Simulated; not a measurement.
# How long does r²SCAN take for CH2BrClGe?

CH2BrClGe has 6 atoms, and is taken here as neutral and with spin multiplicity 1. A run at the r²SCAN-D4/def2-SVP level (106 basis functions) finished in 5.7 s, on 1 thread of an Intel Xeon at 2.5 GHz (Skylake/Cascade Lake). Every run below took under ten seconds.

Neighbour distances include: Ge–Cl 2.58 Å, Ge–C 1.81 Å, C–Cl 1.82 Å, Br–H 1.41 Å. No bond of normal length joins CHClGe and HBr, which come within 2.37 Å. Single points, computed with an electronic-structure code. Hardware for each run: 1 thread of an Intel Xeon at 2.5 GHz (Skylake/Cascade Lake).

| Method | Basis | Energy (hartree) | HOMO–LUMO gap (eV) | Wall time | Notes |
| --- | --- | --- | --- | --- | --- |
| r²SCAN-D4 | def2-SVP (106 functions) | −5149.77699 | 2.43 | 5.7 s | no search from other starts |
| HF | STO-3G (52 functions) | −5089.42753 | – | 2.1 s |  |

No ratio is drawn from the two times, since the runs differ in settings.

The r²SCAN-D4/def2-SVP run was launched with `dft run input.yaml --threads 1 --pin off --max-ram 2610MiB --events-out events.jsonl --progress --plain --runs-dir runs`.

Times are wall-clock times, each measured once on a host shared with other jobs, which makes it rough. The times of the program are those of a development build of December 2026. Unless noted, its times include a search for a lower state from other starts. Results belong to these settings; their convergence is not shown here.
